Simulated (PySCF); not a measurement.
# How long does B3LYP take for C15H13ClO3?

C15H13ClO3 (SMILES COc1cc(C=O)ccc1OCc1ccccc1Cl) has 32 atoms, and is taken here as neutral and with spin multiplicity 1. An NMR calculation at the B3LYP/pcSseg-1 level (395 basis functions) finished in 4.3 min in PySCF, on 1 thread of an Intel Xeon at 2.3 GHz. Every run below took under ten minutes.

Neighbour distances: C–Cl 1.73 Å, C–O 1.21 to 1.42 Å, C–C 1.38 to 1.51 Å, C–H 1.08 to 1.11 Å. NMR calculations, run with PySCF 2.14.0 (with in-house routines). Settings: pcSseg-1 (395 functions); density fitting. Each one ran with 1 thread of an Intel Xeon at 2.3 GHz.
- PBE: 5.7 min; mean C shielding 52.1 ppm, mean H shielding 25.02 ppm, HOMO–LUMO gap 3.04 eV
- B3LYP: 4.3 min; mean C shielding 48.7 ppm, mean H shielding 25.23 ppm, HOMO–LUMO gap 4.53 eV
- PBE0: 4.6 min; mean C shielding 54.7 ppm, mean H shielding 25.03 ppm, HOMO–LUMO gap 4.91 eV

On like hardware and at like settings, PBE0 took about 0.80 times as long as PBE. A ratio under one can come from fewer iterations or a quieter host.

Times are wall-clock times, each measured once on a host shared with other jobs, which makes it rough. The results hold for the settings shown, and need not be converged.
